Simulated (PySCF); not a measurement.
# Timings for C5H9FS: PBE, PBE0 and more

C5H9FS (SMILES CCCC1(F)CS1) has 16 atoms, and is taken here as neutral and with spin multiplicity 1. An NMR calculation at the PBE0/pcSseg-1 level (171 basis functions) needed 26 s in PySCF, on 1 thread of an Arm Neoverse V2. Every run below took under a minute.

Neighbour distances: C–S 1.81 Å, C–F 1.36 Å, C–C 1.48 to 1.53 Å, C–H 1.08 to 1.09 Å. NMR calculations, run with PySCF 2.14.0 (with in-house routines). Settings: density fitting. Each run used 1 thread of an Arm Neoverse V2.
- OLYP (6-31G, 85 functions; also field gradients): 14 s; mean C shielding 154.7 ppm, mean H shielding 31.09 ppm, HOMO–LUMO gap 5.04 eV
- PBE (pcSseg-1, 171 functions): 26 s; mean C shielding 137.2 ppm, mean H shielding 29.76 ppm, HOMO–LUMO gap 4.71 eV
- PBE0 (pcSseg-1, 171 functions; also field gradients and fields on a grid): 26 s; mean C shielding 143.8 ppm, mean H shielding 29.90 ppm, HOMO–LUMO gap 6.98 eV

No ratio to PBE/pcSseg-1 is drawn for PBE0/pcSseg-1, since the runs differ in settings.

Times are wall-clock times, each measured once on a host shared with other jobs, which makes it rough. The results hold for the settings shown, and need not be converged.
